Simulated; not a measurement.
# The cost of calculations on Al6C3N2

The system is a periodic cell of composition Al6C3N2. A run at the r²SCAN level (11 atoms, 12×12×12 k mesh) needed 2.0 min, on 1 thread of an Arm Neoverse V1.

Starting cell: 11 atoms, edges of 13.474 Å, angles of 13.8°, 11.08 Å³ per atom. Relaxation of the atoms, run with an electronic-structure code. Further output: populations and field gradients. Settings: plane waves to 420 eV with PAW; a 12×12×12 k mesh; no spin polarisation. PBE took 4.3 min on 1 thread of an Arm Neoverse V2. Result: no gap.

Another cell: 11 atoms, space group R-3m, edges of 13.474 Å, angles of 13.8°, 11.08 Å³ per atom. Single point with forces, stress, populations and field gradients, computed with an electronic-structure code. Settings: plane waves to 500 eV with PAW; a 12×12×12 k mesh; no spin polarisation. r²SCAN took 2.0 min on 1 thread of an Arm Neoverse V1. Result: no gap, pressure 1.8 GPa, largest force 0.240 eV/Å.

The r²SCAN run was launched with `dft run input.yaml --threads 1 --pin off --max-ram 2560MiB --backend cpu --events-out ev --progress --plain --runs-dir out`.

Times are wall-clock times, each measured once on a shared host, where other jobs can slow it. The program was a development build of December 2026, and later builds may differ in speed. The results hold for the settings shown, and need not be converged.
